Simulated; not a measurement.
# RbSO2F at 2 levels of theory: results, times and hardware

The system is a crystal of composition RbSO2F. A run at the r²SCAN level (10 atoms, 6×4×4 k mesh) finished in 30 s, on 2 threads of an Arm Neoverse V1. Every run below took under a minute.

Cell: 10 atoms, space group P2_1/m, edges of 4.778, 5.911 and 7.058 Å, angles of 90°, 106.2° and 90°, 19.15 Å³ per atom. Single points with forces, stress and bands on a path, computed with an electronic-structure code. Settings: a 6×4×4 k mesh; no spin polarisation. Hardware for each run: 2 threads of an Arm Neoverse V1.
- PBE (plane waves to 420 eV with PAW): 13 s; gap 4.23 eV, pressure 3.0 GPa, largest force 0.789 eV/Å
- r²SCAN (plane waves to 500 eV with PAW): 30 s; gap 4.63 eV, pressure 0.0 GPa, largest force 0.001 eV/Å

No cost ratio is given, since the runs differ in settings.

The r²SCAN run was launched with `dft run input.yaml --threads 2 --pin off --max-ram 3686MiB --backend cpu --events-out ev --progress --plain --runs-dir out`.

Each time is the wall time of a single run on a host shared with other jobs, which makes it rough. The times of the program are those of a development build of December 2026. Gaps are read on the k mesh, which can miss the band edges. The results hold for the settings shown, and need not be converged.
